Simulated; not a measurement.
# Cs2BrCl at 2 levels of theory: results, times and hardware

The system is a crystal of composition Cs2BrCl. A run at the HSE06 level (4 atoms, 6×6×8 k mesh) needed 3.8 min, on 2 threads of an Arm Neoverse V2. Every run below took under five minutes.

Cell: 4 atoms, space group P4/mmm, edges of 6.101, 6.101 and 4.320 Å, angles of 90°, 40.20 Å³ per atom. Single points with forces and stress, run with an electronic-structure code. Settings: plane waves to 420 eV with PAW; no spin polarisation.

| Method | k mesh | Gap (eV) | Pressure (GPa) | Wall time | Hardware | Notes |
| --- | --- | --- | --- | --- | --- | --- |
| PBEsol | 4×4×4 | 4.29 | −1.4 | 8.2 s | 4 threads, Intel Xeon at 2.5 GHz (Skylake/Cascade Lake) |  |
| HSE06 | 6×6×8 | 5.64 | −0.4 | 3.8 min | 2 threads, Arm Neoverse V2 | also Bader charges and fields on a grid |

No cost ratio is given, since the runs differ in hardware and settings.

The HSE06 run was launched with `dft run input.yaml --threads 2 --pin off --max-ram 5120MiB --backend cpu --events-out ev --progress --plain --runs-dir out`.

Times are wall-clock times, each measured once on a shared host, where other jobs can slow it. The times of the program are those of a development build of December 2026. Gaps are read on the k mesh, which can miss the band edges. The results hold for the settings shown, and need not be converged.
